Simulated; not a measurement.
BGeSiF: results and run times by method

BGeSiF (SMILES F[B]1[Si]#[Ge]1) has 4 atoms, and is taken here as neutral and with spin multiplicity 3, which need not be its ground state. A run at the CCSD(T)/def2-TZVPP level (152 basis functions) finished in 7.0 min, on 1 thread of an Intel Xeon at 2.5 GHz (Skylake/Cascade Lake).

Neighbour distances: Ge–Si 2.33 Å, B–Ge 2.07 Å, B–Si 1.99 Å, B–F 1.32 Å. Single point, computed with an electronic-structure code. Settings: def2-TZVPP (152 functions); unrestricted. CCSD(T) (16 frozen orbitals) took 7.0 min on 1 thread of an Intel Xeon at 2.5 GHz (Skylake/Cascade Lake). Result: energy −2489.14692 hartree, correlation energy −0.70354 hartree.

Another geometry was used too. Neighbour distances: Ge–Si 2.29 Å, B–Ge 2.34 Å, B–Si 1.86 Å, B–F 1.31 Å. Single point, run with an electronic-structure code. Settings: def2-TZVPD (174 functions); unrestricted. PBE0 took 72 s on 1 thread of an Intel Xeon at 2.5 GHz (Skylake/Cascade Lake). Result: energy −2490.68903 hartree.

The CCSD(T)/def2-TZVPP run was launched with:
    dft run input.yaml --threads 1 --pin off --max-ram 2610MiB --events-out events.jsonl --progress --plain --runs-dir runs

Times are wall-clock times, each measured once on a shared host, where other jobs can slow it. The times of the program are those of a development build of December 2026. Unless noted, its times include a search for a lower state from other starts. Results belong to these settings; their convergence is not shown here.
